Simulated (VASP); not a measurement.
# The cost of calculations on Ni2Ga

The system is a crystal of composition Ni2Ga. A relaxation of cell and atoms at the r²SCAN level (3 atoms, 11×11×5 k mesh) took 19 min in VASP, with 1 MPI rank on an Intel Xeon Platinum 8488C (Sapphire Rapids).

Starting cell: 3 atoms, space group P-3m1, edges of 2.705, 2.705 and 5.840 Å, angles of 90°, 90° and 120°, 12.34 Å³ per atom. Relaxations of cell and atoms, run with VASP 6.6.1. Settings: plane waves to 600 eV with PAW (Ga_d, Ni).
- PBE (18×18×8 mesh; no spin polarisation): 7.7 min with 1 MPI rank on an Intel Xeon Platinum 8559C (Emerald Rapids); relaxed volume 12.22 Å³/atom, no gap
- TPSS (11×11×5 mesh; spin-polarised; also populations): 21 min with 1 MPI rank on an Intel Xeon Platinum 8488C (Sapphire Rapids); relaxed volume 11.70 Å³/atom, no gap, net moment 0.00 μB
- r²SCAN (11×11×5 mesh; spin-polarised; also populations): 19 min with 1 MPI rank on an Intel Xeon Platinum 8488C (Sapphire Rapids); relaxed volume 11.71 Å³/atom, no gap, net moment 0.51 μB

No ratio to PBE is drawn for TPSS or r²SCAN, since the runs differ in hardware and settings. A busy host probably lengthened the run of r²SCAN.

The r²SCAN run was launched with `mpirun -np 1 vasp_std > vasp.out`.

Each time is the wall time of a single run on a shared host, where other jobs can slow it. Results belong to these settings; their convergence is not shown here.
